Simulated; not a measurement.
# SnH2O2Cl at 4 levels of theory: results, times and hardware

SnH2O2Cl (SMILES [O-][SnH]([OH])[Cl]) has 6 atoms, and is taken here with a charge of −1 and with spin multiplicity 1. A run at the CCSD(T)/def2-SVPD level (121 basis functions) needed 25 s, on 2 threads of an Arm Neoverse V1. Every run below took under a minute.

Neighbour distances: Sn–Cl 2.49 Å, Sn–O 1.89 to 2.05 Å, Sn–H 1.73 Å, O–H 0.97 Å. Single points, run with an electronic-structure code. Settings: core potential. Each one ran with 2 threads of an Arm Neoverse V1.
- PBE0 (def2-TZVPD, 200 functions; also forces): 6.6 s; energy −826.04165 hartree, HOMO–LUMO gap 5.33 eV
- MP2 (def2-TZVPPD, 221 functions; 11 frozen orbitals): 5.7 s; energy −824.93516 hartree, correlation energy −1.03467 hartree
- CCSD(T) (def2-SVPD, 121 functions; 11 frozen orbitals): 25 s; energy −824.29757 hartree, correlation energy −0.73971 hartree

No ratio to PBE0/def2-TZVPD is drawn for MP2/def2-TZVPPD or CCSD(T)/def2-SVPD, since the runs differ in settings.

Another geometry was used too. Neighbour distances: Sn–Cl 2.37 Å, Sn–O 1.77 to 2.02 Å, Sn–H 1.73 Å, O–H 0.95 Å. Single point, run with an electronic-structure code. Settings: def2-SVPD (121 functions); no search from other starts; core potential. r²SCAN-D4 took 2.2 s on 2 threads of an Arm Neoverse V1. Result: energy −825.98027 hartree.

The CCSD(T)/def2-SVPD run was launched with `dft run input.yaml --threads 2 --pin off --max-ram 4350MiB --events-out events.jsonl --progress --plain --runs-dir runs`.

Times are wall-clock times, each measured once on a host shared with other jobs, which makes it rough. The times of the program are those of a development build of December 2026. Unless noted, its times include a search for a lower state from other starts. The results hold for the settings shown, and need not be converged.
